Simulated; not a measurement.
# Timings for C3H4Na: HF and r²SCAN

C3H4Na has 8 atoms, and is taken here with a charge of −1 and with spin multiplicity 1. A run at the r²SCAN-D4/def2-SVPD level (110 basis functions) finished in 2.2 s, on 2 threads of an Arm Neoverse V1.

Neighbour distances: Na–C 2.24 to 2.87 Å, C–C 1.32 to 1.57 Å, Na–H 1.64 Å, C–H 1.08 to 1.11 Å. Single points, computed with an electronic-structure code. Each run used 2 threads of an Arm Neoverse V1.
- r²SCAN-D4 (def2-SVPD, 110 functions; no search from other starts): 2.2 s; energy −278.63797 hartree
- HF (STO-3G, 28 functions): 0.10 s; energy −274.00478 hartree

No ratio is drawn from the two times, since the runs differ in settings.

The r²SCAN-D4/def2-SVPD run was launched with `dft run input.yaml --threads 2 --pin off --max-ram 4350MiB --events-out events.jsonl --progress --plain --runs-dir runs`.

Times are wall-clock times, each measured once on a shared host, where other jobs can slow it. The times of the program are those of a development build of December 2026. Unless noted, its times include a search for a lower state from other starts. The results hold for the settings shown, and need not be converged.
